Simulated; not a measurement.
# Ga2PbO4 at 3 levels of theory: results, times and hardware

The system is a crystal of composition Ga2PbO4. A run at the HSE06 level (14 atoms, 2×4×4 k mesh) took 2.2 min, on 4 threads of an AMD EPYC 9R45 (Zen 5). Every run below took under five minutes.

Cell: 14 atoms, space group Ama2, edges of 8.589, 5.394 and 5.394 Å, angles of 121.9°, 90° and 90°, 15.15 Å³ per atom. Single points with forces, stress, DOS, Bader charges, populations and fields on a grid, run with an electronic-structure code. Settings: no spin polarisation. Each run used 4 threads of an AMD EPYC 9R45 (Zen 5).

| Method | Basis | k mesh | Gap (eV) | Pressure (GPa) | Largest force (eV/Å) | Wall time | Notes |
| --- | --- | --- | --- | --- | --- | --- | --- |
| r²SCAN | PAW (an earlier set), 500 eV | 4×6×6 | 4.01 | 0.0 | 0.006 | 50 s | also bands on a path |
| HSE06 | PAW (an earlier set), 420 eV | 2×4×4 | 4.79 | 0.4 | 0.183 | 2.2 min | also bands on a path |
| PBE0 | PAW (an earlier set), 420 eV | 2×4×4 | 5.51 | 0.3 | 0.176 | 67 s |  |

No ratio to r²SCAN is drawn for HSE06 or PBE0, since the runs differ in settings.

Starting cell: 14 atoms, space group Ama2, edges of 8.575, 5.387 and 5.387 Å, angles of 122°, 90° and 90°, 15.07 Å³ per atom. Relaxation of cell and atoms, computed with an electronic-structure code. Settings: plane waves to 500 eV with PAW (an earlier set); a 4×4×4 k mesh; no spin polarisation. r²SCAN took 40 s on 4 threads of an AMD EPYC 9R45 (Zen 5). Result: relaxed volume 15.15 Å³/atom, gap 4.01 eV.

The HSE06 run was launched with `dft run input.yaml --threads 4 --pin off --max-ram 10240MiB --backend cpu --events-out ev --progress --plain --runs-dir out`.

Times are wall-clock times, each measured once on a shared host, where other jobs can slow it. The times of the program are those of a development build of December 2026. Gaps are read on the k mesh, which can miss the band edges. Results belong to these settings; their convergence is not shown here.
